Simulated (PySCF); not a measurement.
# DyH8O4 at 2 levels of theory: results, times and hardware

DyH8O4 has 13 atoms, and is taken here with a charge of +2 and with spin multiplicity 1. A run at the ωB97X level (127 basis functions) needed 10 s in PySCF, on 2 threads of an Arm Neoverse V2, building on an earlier run.

Neighbour distances: Dy–O 2.47 Å, O–H 0.97 Å. Single points with forces, run with PySCF 2.14.0. Settings: Dy lcecp-0-SVP with ECP56, O def2-SVP, H def2-SVP (127 functions); density fitting; 10 f electrons in the core, outside the multiplicity; started from an earlier run. Each one ran with 2 threads of an Arm Neoverse V2.
- revPBE: 7.4 s; energy −335.95393 hartree, HOMO–LUMO gap 7.01 eV
- ωB97X: 10 s; energy −335.96807 hartree, HOMO–LUMO gap 14.29 eV

No cost ratio is given, because of a start from an earlier run.

The ωB97X run was launched with `OMP_NUM_THREADS=2 python run.py`.

Times are wall-clock times, each measured once on a host shared with other jobs, which makes it rough. The results hold for the settings shown, and need not be converged.
